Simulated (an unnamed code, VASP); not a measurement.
# What HSE06 cost for K32Cl31

The system is a supercell of composition K32Cl31 with a charge of +1 per cell. A run at the HSE06 level (63 atoms, 1×1×1 shifted k mesh) needed 34 s in the unnamed code, on one NVIDIA GB300 GPU and 8 threads of an Arm Neoverse V2.

Cell: 63 atoms, edges of 12.487 Å, angles of 90°, 30.91 Å³ per atom. Single point with forces, populations and analysis of states, run with the unnamed code. Settings: plane waves to 420 eV with PAW; a 1×1×1 shifted k mesh; no spin polarisation; symmetry off. HSE06 took 34 s on one NVIDIA GB300 GPU and 8 threads of an Arm Neoverse V2. Result: gap 6.03 eV, largest force 0.045 eV/Å.

The cell is the same as above. Single point with forces, stress and fields on a grid, computed with VASP 6.6.1. Settings: plane waves to 400 eV with PAW (Cl, K_sv); a 1×1×1 shifted k mesh; no spin polarisation; symmetry off. PBEsol result: largest force 0.008 eV/Å.

The HSE06 run was launched with `dft run in.yaml --threads 8 --pin off --max-ram 118750MiB --runs-dir r --events-out ev --progress --plain --backend cuda --devices 0,`.

Each time is the wall time of a single run on a shared host, where other jobs can slow it. Other jobs may have used the GPU too. The unnamed code was a development build of December 2026, and later builds may differ in speed. Gaps lie between the cell's highest filled and lowest empty level on the k mesh. Results belong to these settings; their convergence is not shown here.
